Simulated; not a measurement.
# The cost of calculations on C5H11B

C5H11B has 17 atoms, and is taken here as neutral and with spin multiplicity 1. A run at the CCSD(T)/def2-TZVPP level (340 basis functions) finished in 4.2 s, on one NVIDIA H100 GPU and 4 threads of an AMD EPYC 7R13 (Zen 3). Every run below took under ten seconds.

Neighbour distances: C–C 1.25 Å, B–C 1.61 to 1.87 Å, C–H 1.07 to 1.10 Å. The geometry comes from a search for a transition state. Single points, run with an electronic-structure code.

| Method | Basis | Energy (hartree) | Correlation energy (hartree) | HOMO–LUMO gap (eV) | Wall time | Hardware | Notes |
| --- | --- | --- | --- | --- | --- | --- | --- |
| LDA | def2-TZVPP (340 functions) | −219.82081 | – | – | 2.2 s | 1 × NVIDIA H100 + 4 threads, AMD EPYC 7R13 (Zen 3) |  |
| PBE-D4 | def2-TZVPP (340 functions) | −221.67064 | – | – | 2.2 s | 1 × NVIDIA H100 + 4 threads, AMD EPYC 7R13 (Zen 3) |  |
| B97M-V | def2-TZVPP (340 functions) | −222.00046 | – | – | 2.6 s | 1 × NVIDIA H100 + 4 threads, AMD EPYC 7R13 (Zen 3) |  |
| r²SCAN-D4 | def2-TZVPP (340 functions) | −221.84147 | – | – | 2.5 s | 1 × NVIDIA H100 + 4 threads, AMD EPYC 7R13 (Zen 3) |  |
| HF | STO-3G (41 functions) | −217.64584 | – | – | 0.21 s | 4 threads, AMD EPYC 7R13 (Zen 3) |  |
| B3LYP-D4 | def2-TZVPP (340 functions) | −222.01430 | – | – | 2.5 s | 1 × NVIDIA H100 + 4 threads, AMD EPYC 7R13 (Zen 3) |  |
| PBE0-D4 | def2-TZVPP (340 functions) | −221.70582 | – | 7.23 | 2.0 s | 1 × NVIDIA H100 + 4 threads, AMD EPYC 7R13 (Zen 3) |  |
| ωB97M-V | def2-TZVPP (340 functions) | −221.85155 | – | – | 2.7 s | 1 × NVIDIA H100 + 4 threads, AMD EPYC 7R13 (Zen 3) |  |
| PBE-QIDH | def2-TZVPP (340 functions) | −221.66152 | – | – | 2.4 s | 1 × NVIDIA H100 + 4 threads, AMD EPYC 7R13 (Zen 3) | 6 frozen orbitals |
| MP2 | def2-QZVPP (672 functions) | −221.43722 | −1.05071 | – | 3.6 s | 1 × NVIDIA H100 + 4 threads, AMD EPYC 7R13 (Zen 3) | 6 frozen orbitals |
| RPA@PBE | def2-TZVPP (340 functions) | −221.98068 | −1.65991 | – | 2.7 s | 1 × NVIDIA H100 + 4 threads, AMD EPYC 7R13 (Zen 3) | 6 frozen orbitals |
| CCSD(T) | def2-TZVPP (340 functions) | −221.46785 | −1.09172 | – | 4.2 s | 1 × NVIDIA H100 + 4 threads, AMD EPYC 7R13 (Zen 3) | 6 frozen orbitals |

No ratio to PBE-D4/def2-TZVPP is drawn for the higher levels, because of different settings or a GPU on a shared host.

The CCSD(T)/def2-TZVPP run was launched with `dft run in.yaml --threads 4 --pin off --events-out ev --progress --plain --max-ram 46080MiB --backend cuda --devices 0, --max-vram 37GiB`.

Times are wall-clock times, each measured once on a host shared with other jobs, which makes it rough. Other jobs may have used the GPU too. The times of the program are those of a development build of December 2026. Unless noted, its times include a search for a lower state from other starts. Results belong to these settings; their convergence is not shown here.
